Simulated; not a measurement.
# What PBE and CCSD(T) cost for CrBr2

CrBr2 has 3 atoms, and is taken here as neutral and with spin multiplicity 5, which need not be its ground state. A run at the CCSD(T)/def2-SVP level (95 basis functions) took 19 s, on 2 threads of an Intel Xeon Platinum 8259CL (Cascade Lake), building on an earlier run. Every run below took under five minutes.

Neighbour distances: Cr–Br 2.33 Å. Single points, run with an electronic-structure code. Settings: unrestricted; no search from other starts; started from an earlier run. Each one ran with 2 threads of an Intel Xeon Platinum 8259CL (Cascade Lake).

| Method | Basis | Energy (hartree) | Correlation energy (hartree) | Wall time | Notes |
| --- | --- | --- | --- | --- | --- |
| PBE-D4 | def2-TZVP (141 functions) | −6191.89136 | – | 20 s |  |
| revPBE-D4 | def2-TZVP (141 functions) | −6192.35632 | – | 17 s |  |
| B97M-V | def2-TZVP (141 functions) | −6191.71868 | – | 1.8 min |  |
| r²SCAN-D4 | def2-TZVP (141 functions) | −6192.84504 | – | 35 s |  |
| HF | def2-TZVP (141 functions) | −6188.31509 | – | 20 s |  |
| B3LYP-D4 | def2-TZVP (141 functions) | −6192.97415 | – | 45 s |  |
| HSE06-D4 | def2-TZVP (141 functions) | −6192.09081 | – | 51 s |  |
| LC-ωPBE | def2-TZVP (141 functions) | −6191.98882 | – | 74 s |  |
| B2PLYP | def2-TZVP (141 functions) | −6191.92070 | – | 55 s | 23 frozen orbitals |
| MP2 | def2-TZVP (141 functions) | −6189.17664 | −0.86156 | 16 s | 23 frozen orbitals |
| RPA@PBE | def2-TZVP (141 functions) | −6189.56468 | −1.36757 | 21 s | 23 frozen orbitals |
| CCSD(T) | def2-SVP (95 functions) | −6188.23294 | −0.69300 | 19 s | 23 frozen orbitals |

No ratio to PBE-D4/def2-TZVP is drawn for the higher levels, because of different settings or a start from an earlier run.

The CCSD(T)/def2-SVP run was launched with `dft run in.yaml --threads 2 --pin off --events-out ev --progress --plain --max-ram 4352MiB`.

Each time is the wall time of a single run on a host shared with other jobs, which makes it rough. The times of the program are those of a development build of December 2026. Results belong to these settings; their convergence is not shown here.
